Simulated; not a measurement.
# What HF and r²SCAN cost for C3H2Zn

C3H2Zn (SMILES [C]1C=[CH][Zn]1) has 6 atoms, and is taken here as neutral and with spin multiplicity 1. A run at the r²SCAN-D4/def2-SVP level (83 basis functions) took 1.4 s, on 2 threads of an Arm Neoverse V2. Every run below took under ten seconds.

Neighbour distances: Zn–C 2.01 Å, C–C 1.31 to 1.46 Å, C–H 1.07 to 1.11 Å. Single points, run with an electronic-structure code. Each run used 2 threads of an Arm Neoverse V2.

| Method | Basis | Energy (hartree) | Wall time | Notes |
| --- | --- | --- | --- | --- |
| r²SCAN-D4 | def2-SVP (83 functions) | −1894.24841 | 1.4 s | no search from other starts |
| HF | STO-3G (35 functions) | −1870.42247 | 0.82 s |  |

No cost ratio is given, since the runs differ in settings.

The r²SCAN-D4/def2-SVP run was launched with `dft run input.yaml --threads 2 --pin off --max-ram 4350MiB --events-out events.jsonl --progress --plain --runs-dir runs`.

Each time is the wall time of a single run on a host shared with other jobs, which makes it rough. The program was a development build of December 2026, and later builds may differ in speed. Unless noted, its times include a search for a lower state from other starts. Results belong to these settings; their convergence is not shown here.
